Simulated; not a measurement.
# C2H11GeNSi at 11 levels of theory: results, times and hardware

C2H11GeNSi (SMILES C[SiH](C)[NH][GeH3]) has 16 atoms, and is taken here as neutral and with spin multiplicity 1. A run at the CCSD(T)/def2-SVP level (147 basis functions) needed 32 s, on 4 threads of an Arm Neoverse V1. Every run below took under a minute.

Neighbour distances include: Ge–N 1.83 Å, Si–N 1.73 Å, Si–C 1.87 Å, Ge–H 1.53 to 1.54 Å. Single points, computed with an electronic-structure code. Each run used 4 threads of an Arm Neoverse V1.

| Method | Basis | Energy (hartree) | Correlation energy (hartree) | HOMO–LUMO gap (eV) | Dipole (D) | Wall time | Notes |
| --- | --- | --- | --- | --- | --- | --- | --- |
| BLYP-D4 | def2-TZVPP (337 functions) | −2504.19147 | – | 5.26 | – | 4.1 s |  |
| revPBE-D4 | def2-TZVPP (337 functions) | −2503.96237 | – | 5.37 | – | 4.2 s |  |
| B97M-V | def2-TZVPP (337 functions) | −2503.73515 | – | 5.88 | – | 19 s |  |
| r²SCAN-D4 | def2-TZVPP (337 functions) | −2504.08264 | – | 5.99 | 1.10 | 10 s | also forces |
| HSE06-D4 | def2-TZVPP (337 functions) | −2503.63971 | – | 6.68 | – | 8.5 s |  |
| PBE0-D4 | def2-TZVPP (337 functions) | −2503.65531 | – | 7.45 | – | 8.0 s |  |
| r²SCAN0-D4 | def2-TZVPP (337 functions) | −2504.05006 | – | 7.91 | – | 11 s |  |
| B2PLYP | def2-TZVPP (337 functions) | −2503.58170 | – | – | – | 15 s | 17 frozen orbitals |
| MP2 | def2-TZVPP (337 functions) | −2501.97538 | −0.96105 | – | – | 11 s | 17 frozen orbitals |
| RPA@PBE | def2-TZVPP (337 functions) | −2502.56431 | −1.62440 | – | – | 13 s | 17 frozen orbitals |
| CCSD(T) | def2-SVP (147 functions) | −2501.37181 | −0.88411 | – | – | 32 s | 17 frozen orbitals |

On like hardware and at like settings, B2PLYP/def2-TZVPP took about 3.5 times as long as BLYP-D4/def2-TZVPP, MP2/def2-TZVPP about 2.6 times and RPA@PBE/def2-TZVPP about 3.0 times. No ratio to BLYP-D4/def2-TZVPP is drawn for r²SCAN-D4/def2-TZVPP or CCSD(T)/def2-SVP, since the runs differ in settings.

The CCSD(T)/def2-SVP run was launched with `dft run in.yaml --threads 4 --pin off --events-out ev --progress --plain --max-ram 11315MiB`.

Each time is the wall time of a single run on a shared host, where other jobs can slow it. The program was a development build of December 2026, and later builds may differ in speed. Unless noted, its times include a search for a lower state from other starts. The results hold for the settings shown, and need not be converged.
